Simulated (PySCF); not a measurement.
# What RPA@PBE and G₀W₀@PBE0 cost for SiH4Se

The system is SiH4Se in a periodic box. A run at the G₀W₀@PBE0 level (6 atoms, 1×1×1 k mesh) needed 25 s in PySCF, on 2 threads of an Intel Xeon at 2.7 GHz, building on an earlier run. Every run below took under a minute.

Cell: 6 atoms, edges of 12.000, 12.000 and 13.000 Å, angles of 90°. Single points, computed with PySCF 2.14.0. Settings: Gaussian basis 6-31g* (all-electron); a 1×1×1 k mesh; no spin polarisation; integrals read from an earlier run. Each run used 2 threads of an Intel Xeon at 2.7 GHz.
- RPA@PBE (14 frozen bands; time includes a second solve with a finite-size correction): 31 s; correlation energy −2.389 eV/atom
- G₀W₀@PBE0 (14 frozen bands): 25 s; gap 10.87 eV

No cost ratio is given, because of a start from an earlier run. The 10.87 eV of G₀W₀@PBE0 is a quasiparticle gap; its starting point has 6.97 eV.

The G₀W₀@PBE0 run was launched with `OMP_NUM_THREADS=2 python -u run.py > log`.

Each time is the wall time of a single run on a host shared with other jobs, which makes it rough. Gaps lie between the cell's highest filled and lowest empty level on the k mesh. The results hold for the settings shown, and need not be converged.
